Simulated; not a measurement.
# The cost of calculations on C6H12CuN2O4

C6H12CuN2O4 has 25 atoms, and is taken here with a charge of +1 and with spin multiplicity 1. A run at the PBE-QIDH/def2-TZVP level (489 basis functions) finished in 6.0 s, on one NVIDIA H100 GPU and 2 threads of an AMD EPYC 7R13 (Zen 3), building on an earlier run.

Neighbour distances include: Cu–O 2.04 Å, Cu–N 2.32 Å, C–O 1.27 Å, C–C 1.41 Å. Single points, computed with an electronic-structure code. Settings: def2-TZVP (489 functions); no search from other starts; density fitting. Each one ran with one NVIDIA H100 GPU and 2 threads of an AMD EPYC 7R13 (Zen 3).

| Method | Energy (hartree) | HOMO–LUMO gap (eV) | Wall time | Notes |
| --- | --- | --- | --- | --- |
| PBE-D4 | −2285.89639 | – | 2.4 s | started from an earlier run |
| PBE0-D4 | −2285.84882 | 1.83 | 3.0 s |  |
| PBE-QIDH | −2285.40848 | – | 6.0 s | 21 frozen orbitals; started from an earlier run |

No ratio to PBE-D4 is drawn for PBE0-D4 or PBE-QIDH, because of different settings or a start from an earlier run.

The PBE-QIDH run was launched with `dft run in.yaml --threads 2 --pin off --events-out ev --progress --plain --max-ram 22528MiB --backend cuda --devices 0, --max-vram 18GiB`.

Each time is the wall time of a single run on a shared host, where other jobs can slow it. Other jobs may have used the GPU too. The program was a development build of December 2026, and later builds may differ in speed. The results hold for the settings shown, and need not be converged.
